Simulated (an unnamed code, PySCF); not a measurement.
# Timings for C4H8AlF: r²SCAN and more

C4H8AlF (SMILES C=C[CH2][Al]([CH3])[F]) has 14 atoms, and is taken here as neutral and with spin multiplicity 1.

Neighbour distances: Al–F 1.66 Å, Al–C 1.99 to 2.02 Å, C–C 1.32 to 1.49 Å, C–H 1.08 to 1.10 Å. Single points, run with the unnamed code. Hardware for each run: 2 threads of an AMD EPYC (Zen 3).

| Method | Basis | Energy (hartree) | HOMO–LUMO gap (eV) | Wall time | Notes |
| --- | --- | --- | --- | --- | --- |
| r²SCAN-D4 | def2-SVP (128 functions) | −499.13540 | 4.78 | 6.3 s | no search from other starts |
| HF | STO-3G (42 functions) | −491.36648 | – | 0.93 s |  |

No cost ratio is given, since the runs differ in settings.

Neighbour distances: Al–F 1.66 Å, Al–C 1.99 to 2.02 Å, C–C 1.32 to 1.49 Å, C–H 1.08 to 1.10 Å. NMR calculation with field gradients and fields on a grid, computed with PySCF 2.14.0 (with in-house routines). Settings: pcSseg-1 (149 functions); density fitting; PBE0. Result: mean C shielding 118.1 ppm, mean H shielding 29.20 ppm, HOMO–LUMO gap 6.14 eV.

The r²SCAN-D4/def2-SVP run was launched with `dft run input.yaml --threads 2 --pin off --max-ram 5220MiB --events-out events.jsonl --progress --plain --runs-dir runs`.

Times are wall-clock times, each measured once on a host shared with other jobs, which makes it rough. The unnamed code was a development build of December 2026, and later builds may differ in speed. Unless noted, its times include a search for a lower state from other starts. The results hold for the settings shown, and need not be converged.
